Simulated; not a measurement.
# B6Sb: results and run times by method

B6Sb has 7 atoms, and is taken here with a charge of −1 and with spin multiplicity 1. A run at the CCSD(T)/def2-SVPD level (152 basis functions) needed 31 s, on 4 threads of an Arm Neoverse V2, building on an earlier run.

Neighbour distances: B–Sb 2.21 to 2.35 Å, B–B 1.56 to 1.93 Å. Single points, run with an electronic-structure code. Settings: no search from other starts; core potential; started from an earlier run. Each run used 4 threads of an Arm Neoverse V2.

| Method | Basis | Energy (hartree) | Correlation energy (hartree) | HOMO–LUMO gap (eV) | Wall time | Notes |
| --- | --- | --- | --- | --- | --- | --- |
| PBE-D4 | def2-TZVPD (278 functions) | −389.04971 | – | 1.71 | 4.6 s | also forces |
| r²SCAN-D4 | def2-TZVPD (278 functions) | −389.26729 | – | 1.91 | 8.0 s |  |
| HSE06-D4 | def2-TZVPD (278 functions) | −389.05665 | – | 2.43 | 6.0 s |  |
| PBE0-D4 | def2-TZVPD (278 functions) | −389.06899 | – | 3.16 | 5.5 s |  |
| r²SCANh-D4 | def2-TZVPD (278 functions) | −389.24660 | – | 2.46 | 9.5 s |  |
| PBE-QIDH | def2-TZVPD (278 functions) | −388.82868 | – | – | 11 s | 10 frozen orbitals |
| MP2 | def2-TZVPD (278 functions) | −388.15477 | −1.01080 | – | 6.0 s | 10 frozen orbitals |
| CCSD(T) | def2-SVPD (152 functions) | −387.74149 | −0.75391 | – | 31 s | 10 frozen orbitals |

No ratio to PBE-D4/def2-TZVPD is drawn for the higher levels, since the runs differ in settings.

The CCSD(T)/def2-SVPD run was launched with `dft run in.yaml --threads 4 --pin off --events-out ev --progress --plain --max-ram 4787MiB`.

Each time is the wall time of a single run on a shared host, where other jobs can slow it. The program was a development build of December 2026, and later builds may differ in speed. The results hold for the settings shown, and need not be converged.
